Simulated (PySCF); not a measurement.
# Timings for OsO3Cl3: BP86, ωB97X and more

OsO3Cl3 has 7 atoms, and is taken here with a charge of −1 and with spin multiplicity 1. A run at the ωB97X level (128 basis functions) took 14 s in PySCF, on 2 threads of an Arm Neoverse V1, building on an earlier run. Every run below took under a minute.

Neighbour distances: Os–Cl 2.45 to 2.52 Å, Os–O 1.72 to 1.73 Å. Single points with forces, run with PySCF 2.14.0. Settings: Os def2-SVP with ECP60, O def2-SVP, Cl def2-SVP (128 functions); density fitting; started from an earlier run. Hardware for each run: 2 threads of an Arm Neoverse V1.

| Method | Energy (hartree) | HOMO–LUMO gap (eV) | Wall time |
| --- | --- | --- | --- |
| BP86 | −1696.78898 | 1.04 | 11 s |
| revPBE | −1696.26828 | 1.05 | 11 s |
| M06-L | −1696.52106 | 1.08 | 15 s |
| ωB97X | −1696.34779 | 6.82 | 14 s |

No ratio to BP86 is drawn for M06-L or ωB97X, because of a start from an earlier run.

The ωB97X run was launched with `OMP_NUM_THREADS=2 python run.py`.

Each time is the wall time of a single run on a shared host, where other jobs can slow it. The results hold for the settings shown, and need not be converged.
